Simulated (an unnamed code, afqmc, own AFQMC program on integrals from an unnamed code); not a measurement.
# What PBE and CCSDT(Q) cost for CH3Ge

CH3Ge has 5 atoms, and is taken here as neutral and with spin multiplicity 2. A run at the CCSDT(Q)/def2-SVP level (61 basis functions) finished in 12 s in the unnamed code, on one NVIDIA H100 GPU and 1 thread of an AMD EPYC 7R13 (Zen 3).

Neighbour distances: Ge–C 1.99 Å, C–H 1.09 to 1.10 Å. The geometry need not be a minimum. Single points, computed with the unnamed code. Settings: unrestricted.

| Method | Basis | Energy (hartree) | Correlation energy (hartree) | Wall time | Hardware | Notes |
| --- | --- | --- | --- | --- | --- | --- |
| LDA | cc-pVDZ (56 functions) | −2113.26095 | – | 2.2 s | 1 thread, Arm Neoverse V2 |  |
| PBE | cc-pVDZ (56 functions) | −2116.44579 | – | 4.5 s | 1 thread, Arm Neoverse V2 |  |
| r²SCAN | cc-pVDZ (56 functions) | −2116.78050 | – | 13 s | 1 thread, Arm Neoverse V2 |  |
| HF | cc-pVDZ (56 functions) | −2114.90604 | – | 1.8 s | 1 thread, Arm Neoverse V2 |  |
| B3LYP | cc-pVDZ (56 functions) | −2116.87163 | – | 6.0 s | 1 thread, Arm Neoverse V2 |  |
| PBE0 | cc-pVDZ (56 functions) | −2116.50888 | – | 3.2 s | 1 thread, Arm Neoverse V2 |  |
| ωB97M-V | cc-pVDZ (56 functions) | −2116.67931 | – | 14 s | 1 thread, Arm Neoverse V2 |  |
| B2PLYP | cc-pVDZ (56 functions) | −2116.35462 | – | 6.0 s | 1 thread, Arm Neoverse V2 | 15 frozen orbitals |
| MP2 | cc-pVDZ (56 functions) | −2115.11175 | −0.20571 | 4.3 s | 1 thread, Arm Neoverse V2 | 15 frozen orbitals |
| RPA@PBE | cc-pVDZ (56 functions) | −2115.26251 | −0.37937 | 5.5 s | 1 thread, Arm Neoverse V2 | 15 frozen orbitals |
| CCSD(T) | cc-pVDZ (56 functions) | −2115.15096 | −0.24492 | 7.0 s | 1 thread, Arm Neoverse V2 | 15 frozen orbitals |
| CCSD(T) | def2-TZVPP (121 functions) | −2115.24439 | −0.29235 | 74 s | 1 thread, Arm Neoverse V1 | 15 frozen orbitals |
| CCSDT(Q) | cc-pVDZ (56 functions) | −2115.15206 | −0.24602 | 33 s | 1 thread, Arm Neoverse V2 | 15 frozen orbitals |

No ratio to PBE/cc-pVDZ is drawn for the higher levels, because of different hardware or settings or searches for a lower state. CCSDT(Q)/cc-pVDZ lies 1.10 millihartree below CCSD(T)/cc-pVDZ.

Another geometry was used too. Neighbour distances: Ge–C 1.99 Å, C–H 1.10 to 1.11 Å. Single point, computed with afqmc (an in-house AFQMC program). Settings: def2-SVP (61 functions); unrestricted; 11 correlated electrons; integrals made beforehand. AFQMC/HF (phaseless, with the HF trial state; statistical error 0.95 millihartree) result: energy −2114.88841 hartree.

The geometry is the same as just above. Single points, run with the unnamed code. Settings: unrestricted.

| Method | Basis | Energy (hartree) | Correlation energy (hartree) | Wall time | Hardware | Notes |
| --- | --- | --- | --- | --- | --- | --- |
| PBE | def2-TZVP (97 functions) | −2116.49353 | – | 5.5 s | 1 thread, AMD EPYC 7R13 (Zen 3) |  |
| CCSD(T) | def2-TZVPP (121 functions) | −2115.24424 | −0.29265 | 7.5 s | 1 × NVIDIA H100 + 1 thread, AMD EPYC 7R13 (Zen 3) | 15 frozen orbitals |
| CCSDT(Q) | def2-SVP (61 functions) | −2114.88915 | −0.24560 | 12 s | 1 × NVIDIA H100 + 1 thread, AMD EPYC 7R13 (Zen 3) | 15 frozen orbitals |

No ratio to PBE/def2-TZVP is drawn for CCSD(T)/def2-TZVPP or CCSDT(Q)/def2-SVP, since the runs differ in hardware and settings.

Neighbour distances at the start: Ge–C 2.01 Å, C–H 1.09 to 1.13 Å. Geometry optimisation, run with the unnamed code. Settings: def2-SVP (61 functions); unrestricted. PBE0 took 24 s on one NVIDIA H100 GPU and 1 thread of an AMD EPYC 7R13 (Zen 3). Result: energy −2116.24877 hartree, dipole 0.91 D.

The CCSDT(Q)/def2-SVP run was launched with `dft run in.yaml --threads 1 --pin off --events-out ev --progress --plain --max-ram 16896MiB --backend cuda --devices 0, --max-vram 18GiB`.

Times are wall-clock times, each measured once on a host shared with other jobs, which makes it rough. Other jobs may have used the GPU too. The unnamed code was a development build of December 2026, and later builds may differ in speed. Unless noted, its times include a search for a lower state from other starts. Results belong to these settings; their convergence is not shown here.
